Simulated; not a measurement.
# What PBE and PBE0 cost for C14H11N

C14H11N (SMILES Cc1ccc(-c2ccc(C#N)cc2)cc1) has 26 atoms, and is taken here as neutral and with spin multiplicity 3, which need not be its ground state. A run at the PBE0-D4/def2-SVP level (265 basis functions) finished in 11 s, on 4 threads of an AMD EPYC 9R45 (Zen 5). Every run below took under a minute.

Neighbour distances: C–N 1.17 Å, C–C 1.40 to 1.51 Å, C–H 1.10 to 1.11 Å. Single points, computed with an electronic-structure code. Settings: def2-SVP (265 functions); unrestricted; no search from other starts. Hardware for each run: 4 threads of an AMD EPYC 9R45 (Zen 5).

| Method | Energy (hartree) | Wall time | Notes |
| --- | --- | --- | --- |
| PBE-D4 | −593.60198 | 4.1 s | started from an earlier run |
| PBE0-D4 | −593.64098 | 11 s |  |

No cost ratio is given, since the runs differ in settings.

The PBE0-D4 run was launched with `dft run in.yaml --threads 4 --pin off --events-out ev --progress --plain --max-ram 6963MiB`.

Times are wall-clock times, each measured once on a shared host, where other jobs can slow it. The program was a development build of December 2026, and later builds may differ in speed. Results belong to these settings; their convergence is not shown here.
